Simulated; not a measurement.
# The cost of calculations on ZnSiH4

ZnSiH4 has 6 atoms, and is taken here as neutral and with spin multiplicity 1. A run at the CCSD(T)/def2-TZVPP level (162 basis functions) needed 19 s, on 2 threads of an Arm Neoverse V2. Every run below took under a minute.

Neighbour distances: Si–H 1.48 to 1.49 Å. No bond of normal length joins SiH4 and Zn, which come within 3.60 Å. Single points, run with an electronic-structure code. Each run used 2 threads of an Arm Neoverse V2.

| Method | Basis | Energy (hartree) | Correlation energy (hartree) | HOMO–LUMO gap (eV) | Dipole (D) | Wall time | Notes |
| --- | --- | --- | --- | --- | --- | --- | --- |
| LDA | def2-TZVPP (162 functions) | −2067.17119 | – | 4.63 | – | 0.80 s |  |
| revPBE-D4 | def2-TZVPP (162 functions) | −2071.11466 | – | 4.60 | – | 1.4 s |  |
| B97M-V | def2-TZVPP (162 functions) | −2070.85200 | – | 4.58 | – | 6.5 s |  |
| r²SCAN-D4 | def2-TZVPP (162 functions) | −2071.22977 | – | 5.08 | 0.03 | 3.3 s | also forces |
| HSE06-D4 | def2-TZVPP (162 functions) | −2070.89531 | – | 5.22 | – | 2.1 s |  |
| PBE0-D4 | def2-TZVPP (162 functions) | −2070.90441 | – | 5.98 | – | 1.9 s |  |
| ωB97X-V | def2-TZVPP (162 functions) | −2071.06036 | – | 9.77 | – | 5.5 s |  |
| B2PLYP | def2-TZVPP (162 functions) | −2070.87664 | – | – | – | 3.2 s | 14 frozen orbitals |
| MP2 | def2-QZVPP (290 functions) | −2069.79411 | −0.68196 | – | – | 8.5 s | 14 frozen orbitals |
| RPA@PBE | def2-TZVPP (162 functions) | −2069.94536 | −0.93339 | – | – | 2.9 s | 14 frozen orbitals |
| CCSD(T) | def2-TZVPP (162 functions) | −2069.70626 | −0.64360 | – | – | 19 s | 14 frozen orbitals |

With matching settings and hardware, B2PLYP/def2-TZVPP took about 2.3 times as long as revPBE-D4/def2-TZVPP, RPA@PBE/def2-TZVPP about 2.2 times and CCSD(T)/def2-TZVPP about 14 times. No ratio to revPBE-D4/def2-TZVPP is drawn for r²SCAN-D4/def2-TZVPP or MP2/def2-QZVPP, since the runs differ in settings.

The CCSD(T)/def2-TZVPP run was launched with `dft run in.yaml --threads 2 --pin off --events-out ev --progress --plain --max-ram 4352MiB`.

Times are wall-clock times, each measured once on a shared host, where other jobs can slow it. The program was a development build of December 2026, and later builds may differ in speed. Unless noted, its times include a search for a lower state from other starts. Results belong to these settings; their convergence is not shown here.
